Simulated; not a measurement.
# The cost of calculations on ZnSi4N2H12

ZnSi4N2H12 has 19 atoms, and is taken here with a charge of +1 and with spin multiplicity 2. A run at the CCSD(T)/def2-TZVPP level (462 basis functions) needed 4.2 min, on one NVIDIA H100 GPU and 4 threads of an AMD EPYC 7R13 (Zen 3). Every run below took under five minutes.

Neighbour distances: Zn–N 1.82 Å, Si–N 1.72 Å, Si–H 1.49 Å. Single points, computed with an electronic-structure code. Settings: unrestricted. Hardware for each run: one NVIDIA H100 GPU and 4 threads of an AMD EPYC 7R13 (Zen 3).

| Method | Basis | Energy (hartree) | Correlation energy (hartree) | Wall time | Notes |
| --- | --- | --- | --- | --- | --- |
| PBE-D4 | def2-TZVPP (462 functions) | −3052.94426 | – | 11 s |  |
| r²SCAN-D4 | def2-TZVPP (462 functions) | −3053.77510 | – | 10 s |  |
| B3LYP-D4 | def2-TZVPP (462 functions) | −3054.12069 | – | 7.0 s |  |
| PBE0-D4 | def2-TZVPP (462 functions) | −3053.07736 | – | 8.0 s |  |
| ωB97M-V | def2-TZVPP (462 functions) | −3053.68009 | – | 11 s |  |
| B2PLYP | def2-TZVPP (462 functions) | −3053.07434 | – | 9.5 s | 31 frozen orbitals |
| MP2 | def2-QZVPP (854 functions) | −3050.88575 | −1.47555 | 19 s | 31 frozen orbitals |
| CCSD(T) | def2-TZVPP (462 functions) | −3050.80336 | −1.47950 | 4.2 min | 31 frozen orbitals |

No ratio to PBE-D4/def2-TZVPP is drawn for the higher levels, because of different settings or searches for a lower state.

The CCSD(T)/def2-TZVPP run was launched with `dft run in.yaml --threads 4 --pin off --events-out ev --progress --plain --max-ram 41984MiB --backend cuda --devices 0, --max-vram 37GiB`.

Times are wall-clock times, each measured once on a host shared with other jobs, which makes it rough. Other jobs may have used the GPU too. The program was a development build of December 2026, and later builds may differ in speed. Unless noted, its times include a search for a lower state from other starts. Results belong to these settings; their convergence is not shown here.
